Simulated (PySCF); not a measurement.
# What KT2 and PBE0 cost for C6H13N

C6H13N (SMILES CC(C)=CN(C)C) has 20 atoms, and is taken here as neutral and with spin multiplicity 1. An NMR calculation at the PBE0/pcSseg-1 level (184 basis functions) finished in 28 s in PySCF, on 1 thread of an Arm Neoverse V2. Every run below took under a minute.

Neighbour distances: C–N 1.41 to 1.45 Å, C–C 1.33 to 1.50 Å, C–H 1.09 to 1.10 Å. NMR calculations with field gradients, computed with PySCF 2.14.0 (with in-house routines). Settings: density fitting.
- KT2 (pcSseg-0, 89 functions; continuum solvent, cyclohexane; also a triplet excitation): 8.1 s on 1 thread of an Intel Xeon 6975P-C (Granite Rapids); mean C shielding 126.8 ppm, mean H shielding 30.67 ppm, HOMO–LUMO gap 4.43 eV
- PBE0 (pcSseg-1, 184 functions): 28 s on 1 thread of an Arm Neoverse V2; mean C shielding 118.8 ppm, mean H shielding 29.36 ppm, HOMO–LUMO gap 6.42 eV

No ratio is drawn from the two times, since the runs differ in hardware and settings.

Each time is the wall time of a single run on a shared host, where other jobs can slow it. Results belong to these settings; their convergence is not shown here.
